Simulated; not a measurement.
# How long does CCSD(T) take for C4H7Ga?

C4H7Ga (SMILES C=C=C[CH2][GaH2]) has 12 atoms, and is taken here as neutral and with spin multiplicity 1. A run at the CCSD(T)/def2-TZVPP level (270 basis functions) needed 60 s, on 4 threads of an Intel Xeon 6975P-C (Granite Rapids). Every run below took under five minutes.

Neighbour distances: Ga–C 2.01 Å, C–C 1.30 to 1.50 Å, Ga–H 1.57 Å, C–H 1.09 Å. Single points, computed with an electronic-structure code. Each one ran with 4 threads of an Intel Xeon 6975P-C (Granite Rapids).

| Method | Basis | Energy (hartree) | Correlation energy (hartree) | HOMO–LUMO gap (eV) | Dipole (D) | Wall time | Notes |
| --- | --- | --- | --- | --- | --- | --- | --- |
| BLYP-D4 | def2-TZVPP (270 functions) | −2081.47706 | – | 4.85 | – | 1.4 s |  |
| revPBE-D4 | def2-TZVPP (270 functions) | −2081.30943 | – | 4.94 | – | 1.4 s |  |
| B97M-V | def2-TZVPP (270 functions) | −2081.10569 | – | 5.37 | – | 4.9 s |  |
| r²SCAN-D4 | def2-TZVPP (270 functions) | −2081.35811 | – | 5.42 | 1.27 | 2.9 s | also forces |
| HSE06-D4 | def2-TZVPP (270 functions) | −2081.01120 | – | 6.17 | – | 2.3 s |  |
| PBE0-D4 | def2-TZVPP (270 functions) | −2081.02197 | – | 6.93 | – | 2.0 s |  |
| r²SCAN0-D4 | def2-TZVPP (270 functions) | −2081.31459 | – | 7.29 | – | 2.9 s |  |
| B2PLYP | def2-TZVPP (270 functions) | −2080.94994 | – | – | – | 4.0 s | 13 frozen orbitals |
| MP2 | def2-QZVPP (527 functions) | −2079.98411 | −1.17111 | – | – | 18 s | 13 frozen orbitals |
| RPA@PBE | def2-TZVPP (270 functions) | −2080.14302 | −1.44611 | – | – | 3.4 s | 13 frozen orbitals |
| CCSD(T) | def2-TZVPP (270 functions) | −2079.72609 | −0.96013 | – | – | 60 s | 13 frozen orbitals |

With matching settings and hardware, B2PLYP/def2-TZVPP took about 2.8 times as long as BLYP-D4/def2-TZVPP, RPA@PBE/def2-TZVPP about 2.4 times and CCSD(T)/def2-TZVPP about 43 times. No ratio to BLYP-D4/def2-TZVPP is drawn for r²SCAN-D4/def2-TZVPP or MP2/def2-QZVPP, since the runs differ in settings.

The CCSD(T)/def2-TZVPP run was launched with `dft run in.yaml --threads 4 --pin off --events-out ev --progress --plain --max-ram 10444MiB`.

Times are wall-clock times, each measured once on a shared host, where other jobs can slow it. The program was a development build of December 2026, and later builds may differ in speed. Unless noted, its times include a search for a lower state from other starts. Results belong to these settings; their convergence is not shown here.
